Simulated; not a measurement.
How long does HSE06 take for Si96C95Sb?

The system is a supercell of composition Si96C95Sb with a charge of +1 per cell. A run at the HSE06 level (192 atoms, 1×1×1 shifted k mesh) finished in 86 s, on one NVIDIA GB200 GPU and 8 threads of an Arm Neoverse V2. Every run below took under five minutes.

Cell: 192 atoms, edges of 12.312, 15.994 and 10.076 Å, angles of 90°, 10.33 Å³ per atom. Single point with forces, populations and analysis of states, computed with an electronic-structure code. Settings: plane waves to 420 eV with PAW; a 1×1×1 shifted k mesh; no spin polarisation; symmetry off. HSE06 took 86 s on one NVIDIA GB200 GPU and 8 threads of an Arm Neoverse V2. Result: gap 3.22 eV, largest force 0.244 eV/Å.

Starting cell: 192 atoms, edges of 12.312, 15.994 and 10.076 Å, angles of 90°, 10.33 Å³ per atom. Its atoms' positions may differ from those above. Relaxation of the atoms, computed with an electronic-structure code. Further output: populations. Settings: plane waves to 420 eV with PAW; a 1×1×1 shifted k mesh; no spin polarisation; symmetry off. PBEsol took 9.6 s on one NVIDIA GB200 GPU and 8 threads of an Arm Neoverse V2. Result: gap 2.22 eV.

The HSE06 run was launched with:
    dft run in.yaml --threads 8 --pin off --max-ram 118750MiB --runs-dir r --events-out ev --progress --plain --backend cuda --devices 0, --max-vram 170GiB

Each time is the wall time of a single run on a host shared with other jobs, which makes it rough. Other jobs may have used the GPU too. The program was a development build of December 2026, and later builds may differ in speed. Gaps lie between the cell's highest filled and lowest empty level on the k mesh. The results hold for the settings shown, and need not be converged.
